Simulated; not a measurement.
La2TaO5: results and run times by method

The system is a crystal of composition La2TaO5. A run at the r²SCAN level (16 atoms, 6×6×6 k mesh) took 2.3 min, on 1 thread of an Intel Xeon Platinum 8259CL (Cascade Lake). Every run below took under five minutes.

Cell: 16 atoms, space group I4/m, edges of 7.107 Å, angles of 100.9°, 100.9° and 128.3°, 15.84 Å³ per atom. Single points, run with an electronic-structure code. Settings: a 6×6×6 k mesh; no spin polarisation. Each one ran with 1 thread of an Intel Xeon Platinum 8259CL (Cascade Lake).

Method  Basis        Gap (eV)  Pressure (GPa)  Largest force (eV/Å)  Wall time  Notes
PBE     PAW, 420 eV  1.92      –               –                     2.3 min    started from an earlier run; also bands on a path
r²SCAN  PAW, 500 eV  2.22      −2.3            0.342                 2.3 min    also forces and stress

No cost ratio is given, since the runs differ in settings.

The r²SCAN run was launched with:
    dft run input.yaml --threads 1 --pin off --max-ram 2560MiB --backend cpu --events-out ev --progress --plain --runs-dir out

Times are wall-clock times, each measured once on a shared host, where other jobs can slow it. The program was a development build of December 2026, and later builds may differ in speed. Gaps are read on the k mesh, which can miss the band edges. The results hold for the settings shown, and need not be converged.
